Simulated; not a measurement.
What PBE and CCSD(T) cost for HfSiN5H13

HfSiN5H13 has 20 atoms, and is taken here as neutral and with spin multiplicity 1. A run at the CCSD(T)/def2-TZVP level (300 basis functions) took 8.1 s, on one NVIDIA H100 GPU and 4 threads of an AMD EPYC 7R13 (Zen 3). Every run below took under ten seconds.

Neighbour distances include: Hf–N 2.05 to 2.37 Å, Si–N 1.75 Å, Hf–H 2.32 Å, Si–H 1.49 to 1.50 Å. The geometry comes from a search for a transition state. Single points, computed with an electronic-structure code. Settings: core potential. Hardware for each run: one NVIDIA H100 GPU and 4 threads of an AMD EPYC 7R13 (Zen 3).

Method     Basis                      Energy (hartree)  Dipole (D)  Wall time  Notes
LDA        def2-TZVPP                 −615.82431        1.60        3.0 s      also forces
PBE-D4     def2-TZVPP                 −618.94892        1.59        4.1 s      also forces
B97M-V     def2-TZVPP                 −619.29555        1.66        4.8 s      also forces
r²SCAN-D4  def2-TZVPP                 −619.25923        1.56        6.1 s      also forces
B3LYP-D4   def2-TZVPP                 −619.48768        1.46        4.8 s      also forces
PBE0-D4    def2-TZVPP                 −618.95948        1.48        3.0 s      also forces
ωB97M-V    def2-TZVPP                 −619.18475        1.43        8.6 s      also forces
PBE-QIDH   def2-TZVPP                 −618.75114        –           3.5 s
MP2        def2-TZVPP                 −618.11272        –           2.2 s
CCSD(T)    def2-TZVP (300 functions)  −618.13907        –           8.1 s

No ratio to PBE-D4/def2-TZVPP is drawn for the higher levels, because of different settings or a GPU on a shared host.

Times are wall-clock times, each measured once on a shared host, where other jobs can slow it. Other jobs may have used the GPU too. The times of the program are those of a development build of December 2026. Unless noted, its times include a search for a lower state from other starts. Results belong to these settings; their convergence is not shown here.
